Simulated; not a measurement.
# How long does r²SCAN take for CH2OSn2?

CH2OSn2 (SMILES [CH]12[O+]3[Sn-]1[Sn-]23.[H+]) has 6 atoms, and is taken here as neutral and with spin multiplicity 1. A run at the r²SCAN-D4/def2-SVP level (90 basis functions) finished in 5.7 s, on 1 thread of an Intel Xeon at 2.5 GHz (Skylake/Cascade Lake). Every run below took under ten seconds.

Neighbour distances include: Sn–Sn 3.21 Å, Sn–O 2.18 Å, Sn–C 2.16 Å, C–O 1.46 Å. No bond of normal length joins CHOSn2 and H, which come within 2.15 Å. Single points, computed with an electronic-structure code. Hardware for each run: 1 thread of an Intel Xeon at 2.5 GHz (Skylake/Cascade Lake).
- r²SCAN-D4 (def2-SVP, 90 functions; no search from other starts; core potential): 5.7 s; energy −543.10230 hartree
- HF (STO-3G, 66 functions): 5.7 s; energy −12038.90675 hartree

No ratio is drawn from the two times, since the runs differ in settings.

The r²SCAN-D4/def2-SVP run was launched with `dft run input.yaml --threads 1 --pin off --max-ram 2610MiB --events-out events.jsonl --progress --plain --runs-dir runs`.

Times are wall-clock times, each measured once on a host shared with other jobs, which makes it rough. The times of the program are those of a development build of December 2026. Unless noted, its times include a search for a lower state from other starts. Results belong to these settings; their convergence is not shown here.
